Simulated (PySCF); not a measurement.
# How long does PBE0 take for C6H15N?

C6H15N (SMILES CCC(C)N(C)C) has 22 atoms, and is taken here as neutral and with spin multiplicity 1. An NMR calculation at the PBE0/pcSseg-1 level (194 basis functions) finished in 43 s in PySCF, on 1 thread of an Intel Xeon Platinum 8375C (Ice Lake). Every run below took under a minute.

Neighbour distances: C–N 1.45 to 1.46 Å, C–C 1.52 to 1.54 Å, C–H 1.09 to 1.10 Å. NMR calculations, run with PySCF 2.14.0 (with in-house routines). Settings: pcSseg-1 (194 functions); density fitting. Each run used 1 thread of an Intel Xeon Platinum 8375C (Ice Lake).
- BP86: 36 s; mean C shielding 147.0 ppm, mean H shielding 30.05 ppm, HOMO–LUMO gap 5.24 eV
- PBE0 (also field gradients): 43 s; mean C shielding 153.0 ppm, mean H shielding 30.12 ppm, HOMO–LUMO gap 7.28 eV

No cost ratio is given, since the runs differ in settings.

Each time is the wall time of a single run on a host shared with other jobs, which makes it rough. The results hold for the settings shown, and need not be converged.
